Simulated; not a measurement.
Timings for Ta3B3: PBE, PBE0 and more

Ta3B3 has 6 atoms, and is taken here with a charge of +1 and with spin multiplicity 2. A run at the PBE0-D4/def2-TZVP level (213 basis functions) took 33 s, on 4 threads of an Arm Neoverse V2. Every run below took under five minutes.

Neighbour distances: Ta–Ta 2.30 to 4.14 Å, Ta–B 2.04 to 2.32 Å, B–B 1.53 to 1.62 Å. Single points, computed with an electronic-structure code. Settings: unrestricted; core potential. Each one ran with 4 threads of an Arm Neoverse V2.

Method     Basis                       Energy (hartree)  Wall time  Notes
PBE-D4     def2-TZVP (213 functions)   −245.11422        8.0 s      no search from other starts; started from an earlier run
r²SCAN-D4  def2-TZVP (213 functions)   −245.13151        47 s       no search from other starts; started from an earlier run
PBE0-D4    def2-TZVP (213 functions)   −244.94384        33 s       no search from other starts
ωB97M-V    def2-mTZVP (165 functions)  −244.67583        3.4 min

No ratio to PBE-D4/def2-TZVP is drawn for r²SCAN-D4/def2-TZVP, PBE0-D4/def2-TZVP or ωB97M-V/def2-mTZVP, because of different settings or a start from an earlier run. ⟨S²⟩ of the unrestricted determinant reaches 1.64, against 0.75 for a pure spin state.

The PBE0-D4/def2-TZVP run was launched with:
    dft run in.yaml --threads 4 --pin off --events-out ev --progress --plain --max-ram 8704MiB

Each time is the wall time of a single run on a host shared with other jobs, which makes it rough. The times of the program are those of a development build of December 2026. Unless noted, its times include a search for a lower state from other starts. The results hold for the settings shown, and need not be converged.
